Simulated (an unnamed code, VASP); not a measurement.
# How long does HSE06 take for Mg16HO15?

The system is a supercell of composition Mg16HO15 with a charge of −1 per cell. A run at the HSE06 level (32 atoms, 1×1×1 shifted k mesh) finished in 15 s in the unnamed code, on 8 threads of an AMD EPYC 7R43 (Zen 3), building on an earlier run.

Cell: 32 atoms, edges of 7.369 Å, angles of 109.5°, 9.63 Å³ per atom. Single points with forces, computed with the unnamed code. Settings: a 1×1×1 shifted k mesh; no spin polarisation. Each one ran with 8 threads of an AMD EPYC 7R43 (Zen 3).
- PBE (plane waves to 550 eV with PAW (an earlier set)): 2.7 s; gap 2.26 eV, largest force 0.009 eV/Å
- r²SCAN (plane waves to 500 eV with PAW (an earlier set)): 3.5 s; gap 2.70 eV, largest force 0.098 eV/Å
- HSE06 (plane waves to 420 eV with PAW (an earlier set); started from an earlier run; also populations and analysis of states): 15 s; gap 3.24 eV, largest force 0.114 eV/Å

No ratio to PBE is drawn for r²SCAN or HSE06, since the runs differ in settings.

The cell is the same as above. Single points with forces and stress, run with VASP 6.6.1. Settings: plane waves to 520 eV with PAW (H, Mg, O); a 1×1×1 shifted k mesh; no spin polarisation.
- PBE (symmetry off): largest force 0.014 eV/Å
- r²SCAN: largest force 0.116 eV/Å
- HSE06 (PRECFOCK = Fast; symmetry off; also fields on a grid): largest force 0.108 eV/Å

The HSE06 (unnamed code) run was launched with `dft run input.yaml --threads 8 --pin off --max-ram 18841MiB --backend cpu --events-out ev --progress --plain --runs-dir out`.

Each time is the wall time of a single run on a host shared with other jobs, which makes it rough. The times of the unnamed code are those of a development build of December 2026. Gaps lie between the cell's highest filled and lowest empty level on the k mesh. The 1×1×1 mesh is coarse, and a denser one would cost more. The results hold for the settings shown, and need not be converged.
